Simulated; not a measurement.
# Timings for C8H4Zr: PBE, CCSD(T) and more

C8H4Zr has 13 atoms, and is taken here with a charge of +1 and with spin multiplicity 2. A run at the CCSD(T)/def2-TZVPP level (360 basis functions) took 4.5 min, on one NVIDIA H100 GPU and 2 threads of an AMD EPYC 7R13 (Zen 3). Every run below took under five minutes.

Neighbour distances: Zr–C 2.17 Å, C–C 1.22 Å, C–H 1.07 Å. Single points, computed with an electronic-structure code. Settings: unrestricted; core potential. Each one ran with one NVIDIA H100 GPU and 2 threads of an AMD EPYC 7R13 (Zen 3).

| Method | Basis | Energy (hartree) | Correlation energy (hartree) | Wall time | Notes |
| --- | --- | --- | --- | --- | --- |
| PBE-D4 | def2-TZVPP (360 functions) | −353.47670 | – | 49 s |  |
| r²SCAN-D4 | def2-TZVPP (360 functions) | −353.69041 | – | 41 s |  |
| B3LYP-D4 | def2-TZVPP (360 functions) | −353.89237 | – | 32 s |  |
| PBE0-D4 | def2-TZVPP (360 functions) | −353.43807 | – | 37 s |  |
| ωB97M-V | def2-TZVPP (360 functions) | −353.62279 | – | 84 s |  |
| B2PLYP | def2-TZVPP (360 functions) | −353.49098 | – | 28 s | 8 frozen orbitals |
| MP2 | def2-QZVPP (657 functions) | −352.98630 | −1.58038 | 3.6 min | 8 frozen orbitals |
| CCSD(T) | def2-TZVPP (360 functions) | −352.97269 | −1.58177 | 4.5 min | 8 frozen orbitals |

No ratio to PBE-D4/def2-TZVPP is drawn for the higher levels, because of different settings or searches for a lower state.

The CCSD(T)/def2-TZVPP run was launched with `dft run in.yaml --threads 2 --pin off --events-out ev --progress --plain --max-ram 22528MiB --backend cuda --devices 0, --max-vram 18GiB`.

Each time is the wall time of a single run on a host shared with other jobs, which makes it rough. Other jobs may have used the GPU too. The program was a development build of December 2026, and later builds may differ in speed. Unless noted, its times include a search for a lower state from other starts. Results belong to these settings; their convergence is not shown here.
